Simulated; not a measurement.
Timings for Mg4Te3: LDA, RPA@PBE and more

Mg4Te3 has 7 atoms, and is taken here with a charge of +1 and with spin multiplicity 2. A run at the RPA@PBE/def2-TZVP level (278 basis functions) took 39 s, on 4 threads of an Arm Neoverse V1, building on an earlier run. Every run below took under a minute.

Neighbour distances: Mg–Te 2.71 to 2.86 Å, Mg–Mg 2.78 to 2.79 Å. Single points, computed with an electronic-structure code. Settings: def2-TZVP (278 functions); unrestricted; no search from other starts; core potential; started from an earlier run. Hardware for each run: 4 threads of an Arm Neoverse V1.

Method     Energy (hartree)  Correlation energy (hartree)  Wall time  Notes
LDA        −1599.51287       –                             6.0 s
BLYP-D4    −1604.30840       –                             13 s
r²SCAN-D4  −1604.64814       –                             28 s
PBE0-D4    −1604.06342       –                             22 s
MP2        −1601.64362       −2.12201                      33 s       16 frozen orbitals
RPA@PBE    −1602.31627       −2.88416                      39 s       16 frozen orbitals

No ratio to LDA is drawn for the higher levels, because of a start from an earlier run.

The RPA@PBE run was launched with:
    dft run in.yaml --threads 4 --pin off --events-out ev --progress --plain --max-ram 4787MiB

Each time is the wall time of a single run on a shared host, where other jobs can slow it. The times of the program are those of a development build of December 2026. Results belong to these settings; their convergence is not shown here.
